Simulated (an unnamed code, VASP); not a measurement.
# Ga16CP16: results and run times by method

The system is a supercell of composition Ga16CP16.

Cell: 33 atoms, edges of 9.442 Å, angles of 109.5°, 19.64 Å³ per atom. Single points with forces, computed with the unnamed code. Settings: no spin polarisation. Each run used one NVIDIA H100 GPU and 2 threads of an AMD EPYC 7R13 (Zen 3).
- LDA (plane waves to 420 eV with PAW (an earlier set); 1×1×1 shifted mesh): 1.9 s; gap 1.00 eV, largest force 0.251 eV/Å
- PBE (plane waves to 420 eV with PAW (an earlier set); 2×2×2 shifted mesh): 2.9 s; gap 0.75 eV, largest force 0.128 eV/Å
- r²SCAN (plane waves to 500 eV with PAW (an earlier set); 1×1×1 shifted mesh): 2.3 s; gap 1.30 eV, largest force 0.240 eV/Å

No ratio to PBE is drawn for r²SCAN, since the runs differ in settings.

Cell: 33 atoms, edges of 9.442 Å, angles of 109.5°, 19.64 Å³ per atom. Its atoms' positions may differ from those above. Single point with forces and stress, computed with VASP 6.6.1. Settings: plane waves to 520 eV with PAW (C, Ga_d, P); a 1×1×1 k mesh; no spin polarisation; PBE0 (PRECFOCK = Fast). Result: gap 2.31 eV, pressure 1.4 GPa, largest force 0.391 eV/Å.

PBE0 includes a first step with PBE.

Each step of the PBE0 run was launched with `mpirun -np 1 vasp_gam > vasp.out`.

Each time is the wall time of a single run on a shared host, where other jobs can slow it. Other jobs may have used the GPU too. The times of the unnamed code are those of a development build of December 2026. Gaps lie between the cell's highest filled and lowest empty level on the k mesh. The 1×1×1 mesh is coarse, and a denser one would cost more. Results belong to these settings; their convergence is not shown here.
